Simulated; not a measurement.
# Timings for ZnAl35N35: PBE, HSE06 and more

The system is a supercell of composition ZnAl35N35 with a charge of +1 per cell. A run at the HSE06 level (71 atoms, 1×1×1 shifted k mesh) took 4.0 min, on 8 threads of an Arm Neoverse V2, building on an earlier run.

Cell: 71 atoms, edges of 9.389, 9.389 and 10.035 Å, angles of 90°, 90° and 120°, 10.79 Å³ per atom. Single points with forces, run with an electronic-structure code. Settings: spin-polarised; total moment held. Each one ran with 8 threads of an Arm Neoverse V2.

| Method | Basis | k mesh | Gap (eV) | Largest force (eV/Å) | Net moment (μB) | Wall time | Notes |
| --- | --- | --- | --- | --- | --- | --- | --- |
| PBE | PAW (an earlier set), 420 eV | 2×2×2 shifted | 0.79 | 0.094 | 1.00 | 66 s | started from an earlier run; also populations, field gradients and analysis of states |
| r²SCAN | PAW (an earlier set), 500 eV | 1×1×1 shifted | 1.41 | 0.195 | 1.00 | 34 s |  |
| HSE06 | PAW (an earlier set), 420 eV | 1×1×1 shifted | 1.81 | 0.322 | 1.00 | 4.0 min | started from an earlier run; also populations, field gradients and analysis of states |

No ratio to PBE is drawn for r²SCAN or HSE06, since the runs differ in settings.

The HSE06 run was launched with `dft run input.yaml --threads 8 --pin off --max-ram 19783MiB --backend cpu --events-out ev --progress --plain --runs-dir out`.

Each time is the wall time of a single run on a shared host, where other jobs can slow it. The program was a development build of December 2026, and later builds may differ in speed. With spin, its times can include a search for a lower state. Gaps lie between the cell's highest filled and lowest empty level on the k mesh. The 1×1×1 mesh is coarse, and a denser one would cost more. The results hold for the settings shown, and need not be converged.
